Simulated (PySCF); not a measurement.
# DyB2H8 at 4 levels of theory: results, times and hardware

DyB2H8 has 11 atoms, and is taken here with a charge of +1 and with spin multiplicity 1. A run at the CAM-B3LYP level (101 basis functions) took 5.7 s in PySCF, on 2 threads of an Intel Xeon 6975P-C (Granite Rapids), building on an earlier run. Every run below took under ten seconds.

Neighbour distances: Dy–B 2.41 Å, Dy–H 2.20 Å, B–H 1.20 to 1.27 Å. Single points with forces, computed with PySCF 2.14.0. Settings: Dy lcecp-1-SVP with ECP55, B def2-SVP, H def2-SVP (101 functions); density fitting; 9 f electrons in the core, outside the multiplicity; started from an earlier run. Each run used 2 threads of an Intel Xeon 6975P-C (Granite Rapids).
- BP86: 5.1 s; energy −91.34869 hartree, HOMO–LUMO gap 3.51 eV
- PBE: 5.1 s; energy −91.19322 hartree, HOMO–LUMO gap 3.35 eV
- CAM-B3LYP: 5.7 s; energy −91.21275 hartree, HOMO–LUMO gap 7.88 eV
- ωB97X: 5.8 s; energy −91.28745 hartree, HOMO–LUMO gap 10.20 eV

No ratio to PBE is drawn for CAM-B3LYP or ωB97X, because of a start from an earlier run.

The CAM-B3LYP run was launched with `OMP_NUM_THREADS=2 python run.py`.

Each time is the wall time of a single run on a host shared with other jobs, which makes it rough. The results hold for the settings shown, and need not be converged.
